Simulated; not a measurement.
# Timings for Si16C16PH3: PBE, HSE06 and more

The system is a slab of composition Si16C16PH3. A run at the HSE06-D3(BJ) level (36 atoms, 3×2×1 k mesh) finished in 3.1 min, on 8 threads of an Arm Neoverse V2.

Cell: 36 atoms, edges of 6.166, 8.720 and 20.124 Å, angles of 90°. Single points, run with an electronic-structure code. Settings: a 3×2×1 k mesh; no spin polarisation.
- PBE-D3(BJ) (plane waves to 420 eV with PAW; also forces): 7.3 s on 8 threads of an Arm Neoverse V2; gap 0.42 eV, largest force 3.237 eV/Å
- r²SCAN+rVV10 (plane waves to 500 eV with PAW; also forces): 75 s on 8 threads of an Arm Neoverse V2; gap 0.47 eV, largest force 3.804 eV/Å
- HSE06-D3(BJ) (plane waves to 420 eV with PAW): 3.1 min on 8 threads of an Arm Neoverse V2; gap 0.94 eV
- HSE06-D3(BJ) (plane waves to 420 eV with PAW): 26 s on one NVIDIA H100 GPU and 4 threads of an AMD EPYC 7R13 (Zen 3); gap 0.94 eV

No ratio to PBE-D3(BJ) is drawn for r²SCAN+rVV10, HSE06-D3(BJ) (CPU) or HSE06-D3(BJ) (GPU), since the runs differ in hardware or settings. From PBE-D3(BJ) to HSE06-D3(BJ) (CPU) the gap goes from 0.42 to 0.94 eV. The forces show that the atoms are well away from equilibrium.

The HSE06-D3(BJ) (CPU) run was launched with `dft run input.yaml --threads 8 --pin off --max-ram 15360MiB --backend cpu --events-out ev --progress --plain --runs-dir out`.

Each time is the wall time of a single run on a host shared with other jobs, which makes it rough. Other jobs may have used the GPU too. The program was a development build of December 2026, and later builds may differ in speed. Gaps lie between the cell's highest filled and lowest empty level on the k mesh. The results hold for the settings shown, and need not be converged.
